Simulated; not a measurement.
# GaGeH2SF: results and run times by method

GaGeH2SF has 6 atoms, and is taken here as neutral and with spin multiplicity 3, which need not be its ground state. A run at the PBE0/def2-TZVPD level (212 basis functions) took 78 s, on 2 threads of an AMD EPYC 7R43 (Zen 3). Every run below took under five minutes.

Neighbour distances include: Ge–S 2.16 Å, Ga–S 2.36 Å, Ge–F 1.93 Å, Ga–F 2.03 Å. Single point, computed with an electronic-structure code. Settings: def2-TZVPD (212 functions); unrestricted. PBE0 took 78 s on 2 threads of an AMD EPYC 7R43 (Zen 3). Result: energy −4500.39883 hartree.

Another geometry was used too. Neighbour distances include: Ge–S 2.13 Å, Ga–S 2.40 Å, Ge–F 2.19 Å, Ga–F 2.01 Å. Single point, computed with an electronic-structure code. Settings: def2-SVP (106 functions); unrestricted; no search from other starts. r²SCAN-D4 took 9.0 s on 2 threads of an AMD EPYC 7R43 (Zen 3). Result: energy −4500.28946 hartree.

The PBE0/def2-TZVPD run was launched with `dft run input.yaml --threads 2 --pin off --max-ram 4350MiB --events-out events.jsonl --progress --plain --runs-dir runs`.

Times are wall-clock times, each measured once on a host shared with other jobs, which makes it rough. The times of the program are those of a development build of December 2026. Unless noted, its times include a search for a lower state from other starts. The results hold for the settings shown, and need not be converged.
